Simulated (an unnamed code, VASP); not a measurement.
# What PBE and HSE06 cost for B2AsN

The system is a crystal of composition B2AsN. A run at the HSE06 level (8 atoms, 6×6×2 k mesh) finished in 51 s in the unnamed code, on 4 threads of an Arm Neoverse V1.

Cell: 8 atoms, space group P-4m2, edges of 2.997, 2.997 and 8.426 Å, angles of 90°, 9.46 Å³ per atom. Single points with forces, stress and bands on a path, run with the unnamed code. Settings: no spin polarisation. Each one ran with 4 threads of an Arm Neoverse V1.
- PBE (plane waves to 420 eV with PAW; 8×8×4 mesh; also fields on a grid): 6.0 s; gap 0.81 eV, pressure 2.7 GPa, largest force 0.238 eV/Å
- r²SCAN (plane waves to 500 eV with PAW; 8×8×4 mesh): 7.5 s; gap 1.11 eV, pressure 0.0 GPa, largest force 0.000 eV/Å
- HSE06 (plane waves to 420 eV with PAW; 6×6×2 mesh; also fields on a grid): 51 s; gap 1.62 eV, pressure −2.4 GPa, largest force 0.208 eV/Å
- PBE0 (plane waves to 420 eV with PAW; 6×6×2 mesh): 51 s; gap 2.33 eV, pressure −2.4 GPa, largest force 0.197 eV/Å

No ratio to PBE is drawn for r²SCAN, HSE06 or PBE0, since the runs differ in settings.

Starting cell: 4 atoms, space group P-4m2, edges of 2.996, 2.996 and 4.299 Å, angles of 90°, 9.64 Å³ per atom. Relaxation of cell and atoms, computed with VASP 6.6.1. Settings: plane waves to 660 eV with PAW (As, B, N); an 8×8×6 k mesh; no spin polarisation; r²SCAN. Result: relaxed volume 9.58 Å³/atom, gap 0.16 eV.

The HSE06 run was launched with `dft run input.yaml --threads 4 --pin off --max-ram 6451MiB --backend cpu --events-out ev --progress --plain --runs-dir out`.

Each time is the wall time of a single run on a host shared with other jobs, which makes it rough. The times of the unnamed code are those of a development build of December 2026. Gaps are read on the k mesh, which can miss the band edges. Results belong to these settings; their convergence is not shown here.
